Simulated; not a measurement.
The cost of calculations on Pb32Te32

The system is a supercell of composition Pb32Te32. A run at the HSE06 level (64 atoms, 1×1×1 shifted k mesh) needed 2.3 min, on one NVIDIA H100 GPU and 4 threads of an AMD EPYC 7R13 (Zen 3). Every run below took under five minutes.

Cell: 64 atoms, edges of 12.880 Å, angles of 90°, 33.39 Å³ per atom. Single point with forces, populations and analysis of states, computed with an electronic-structure code. Settings: plane waves to 420 eV with PAW; a 1×1×1 shifted k mesh; no spin polarisation; symmetry off. HSE06 took 2.3 min on one NVIDIA H100 GPU and 4 threads of an AMD EPYC 7R13 (Zen 3). Result: largest force 0.323 eV/Å.

At one k point in this cell, the results of HSE06 may be off.

Starting cell: 64 atoms, edges of 12.880 Å, angles of 90°, 33.39 Å³ per atom. Its atoms' positions may differ from those above. Relaxation of the atoms, computed with an electronic-structure code. Further output: populations and fields on a grid. Settings: plane waves to 420 eV with PAW; a 1×1×1 shifted k mesh; no spin polarisation; symmetry off. PBEsol took 25 s on one NVIDIA H100 GPU and 4 threads of an AMD EPYC 7R13 (Zen 3). Result: gap 0.50 eV.

The HSE06 run was launched with:
    dft run in.yaml --threads 4 --pin off --max-ram 61750MiB --runs-dir r --events-out ev --progress --plain --backend cuda --devices 0, --max-vram 37GiB

Each time is the wall time of a single run on a shared host, where other jobs can slow it. Other jobs may have used the GPU too. The program was a development build of December 2026, and later builds may differ in speed. Gaps lie between the cell's highest filled and lowest empty level on the k mesh. The results hold for the settings shown, and need not be converged.
